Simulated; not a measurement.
# What RPBE and MP2 cost for CH7BSSi

CH7BSSi has 11 atoms, and is taken here with a charge of −1 and with spin multiplicity 2. A run at the MP2/def2-TZVP level (178 basis functions) needed 11 s, on 2 threads of an Intel Xeon Platinum 8581C (Emerald Rapids). Every run below took under a minute.

Neighbour distances include: Si–S 2.16 Å, B–S 1.77 Å, Si–C 1.86 Å, Si–H 1.48 to 1.49 Å. Single points with forces, computed with an electronic-structure code. Each one ran with 2 threads of an Intel Xeon Platinum 8581C (Emerald Rapids).

| Method | Basis | Energy (hartree) | Correlation energy (hartree) | Wall time | Notes |
| --- | --- | --- | --- | --- | --- |
| RPBE-D3(BJ) | 6-31++G** (122 functions) | −754.86101 | – | 10 s | unrestricted |
| MP2 | def2-TZVP (178 functions) | −753.72701 | −0.58857 | 11 s | 12 frozen orbitals; restricted open-shell |

No cost ratio is given, since the runs differ in settings.

The MP2/def2-TZVP run was launched with `dft run in.yaml --threads 2 --pin off --events-out ev --progress --plain --max-ram 4352MiB`.

Times are wall-clock times, each measured once on a host shared with other jobs, which makes it rough. The program was a development build of December 2026, and later builds may differ in speed. Unless noted, its times include a search for a lower state from other starts. Results belong to these settings; their convergence is not shown here.
